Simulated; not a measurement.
# Timings for Mg3: PBE, CCSD(T) and more

Mg3 has 3 atoms, and is taken here as neutral and with spin multiplicity 5, which need not be its ground state. A run at the CCSD(T)/def2-TZVPP level (96 basis functions) finished in 7.0 s, on 4 threads of an AMD EPYC 7B13 (Zen 3), building on an earlier run. Every run below took under ten seconds.

Neighbour distances: Mg–Mg 2.89 Å. Single points, computed with an electronic-structure code. Settings: unrestricted; no search from other starts; started from an earlier run. Hardware for each run: 4 threads of an AMD EPYC 7B13 (Zen 3).

| Method | Basis | Energy (hartree) | Correlation energy (hartree) | Wall time | Notes |
| --- | --- | --- | --- | --- | --- |
| PBE | def2-TZVP (96 functions) | −599.75230 | – | 1.0 s |  |
| r²SCAN | def2-TZVP (96 functions) | −600.04230 | – | 1.8 s |  |
| HF | def2-TZVP (96 functions) | −598.73986 | – | 0.70 s |  |
| B3LYP | def2-TZVP (96 functions) | −600.16481 | – | 1.1 s |  |
| LC-ωPBE | def2-TZVP (96 functions) | −599.86987 | – | 2.4 s |  |
| ωB97M-V | def2-TZVP (96 functions) | −600.05504 | – | 9.0 s |  |
| MP2 | def2-TZVP (96 functions) | −599.28630 | −0.54644 | 0.70 s | 3 frozen orbitals |
| RPA@PBE | def2-TZVP (96 functions) | −599.60179 | −0.88585 | 1.3 s | 3 frozen orbitals |
| CCSD(T) | def2-TZVPP (96 functions) | −599.32887 | −0.58901 | 7.0 s | 3 frozen orbitals |

No ratio to PBE/def2-TZVP is drawn for the higher levels, because of different settings or a start from an earlier run.

The CCSD(T)/def2-TZVPP run was launched with `dft run in.yaml --threads 4 --pin off --events-out ev --progress --plain --max-ram 3916MiB`.

Each time is the wall time of a single run on a shared host, where other jobs can slow it. The program was a development build of December 2026, and later builds may differ in speed. Results belong to these settings; their convergence is not shown here.
